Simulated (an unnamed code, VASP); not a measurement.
# La10: PBEsol and r²SCAN

The system is a slab of composition La10. A relaxation of the atoms at the r²SCAN level (10 atoms, 9×6×1 k mesh) took 4.3 min in the unnamed code, on 2 threads of an AMD EPYC 9R45 (Zen 5).

Starting cell: 10 atoms, edges of 3.817, 6.027 and 29.324 Å, angles of 90°. Relaxation of the atoms, run with the unnamed code. Further output: fields on a grid. Settings: plane waves to 500 eV with PAW; a 9×6×1 k mesh; no spin polarisation. r²SCAN took 4.3 min on 2 threads of an AMD EPYC 9R45 (Zen 5). Result: no gap.

Another structure of this composition: 10 atoms, edges of 3.651, 3.651 and 42.912 Å, angles of 90°, 90° and 60°. Single point with forces and stress, computed with VASP 6.6.1. Settings: plane waves to 400 eV with PAW (La); a 15×15×1 k mesh; no spin polarisation; PBEsol. Result: no gap, largest force 0.008 eV/Å.

The r²SCAN run was launched with `dft run input.yaml --threads 2 --pin off --max-ram 5120MiB --backend cpu --events-out ev --progress --plain --runs-dir out`.

Each time is the wall time of a single run on a shared host, where other jobs can slow it. The times of the unnamed code are those of a development build of December 2026. The results hold for the settings shown, and need not be converged.
